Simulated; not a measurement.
# What PBEsol and HSE06 cost for VAl31As32

The system is a supercell of composition VAl31As32 with a charge of +2 per cell. A run at the HSE06 level (64 atoms, 1×1×1 shifted k mesh) took 41 s, on one NVIDIA GB300 GPU and 8 threads of an Arm Neoverse V2. Every run below took under a minute.

Cell: 64 atoms, edges of 11.348 Å, angles of 90°, 22.83 Å³ per atom. Single point with forces, populations and analysis of states, run with an electronic-structure code. Settings: plane waves to 420 eV with PAW; a 1×1×1 shifted k mesh; no spin polarisation; symmetry off. HSE06 took 41 s on one NVIDIA GB300 GPU and 8 threads of an Arm Neoverse V2. Result: gap 1.31 eV, largest force 0.124 eV/Å.

Starting cell: 64 atoms, edges of 11.348 Å, angles of 90°, 22.83 Å³ per atom. Its atoms' positions may differ from those above. Relaxation of the atoms, run with an electronic-structure code. Further output: populations. Settings: plane waves to 420 eV with PAW; a 1×1×1 shifted k mesh; no spin polarisation; symmetry off. PBEsol took 6.2 s on one NVIDIA GB300 GPU and 8 threads of an Arm Neoverse V2. Result: gap 0.57 eV.

The HSE06 run was launched with `dft run in.yaml --threads 8 --pin off --max-ram 118750MiB --runs-dir r --events-out ev --progress --plain --backend cuda --devices 0,`.

Times are wall-clock times, each measured once on a shared host, where other jobs can slow it. Other jobs may have used the GPU too. The program was a development build of December 2026, and later builds may differ in speed. Gaps lie between the cell's highest filled and lowest empty level on the k mesh. The results hold for the settings shown, and need not be converged.
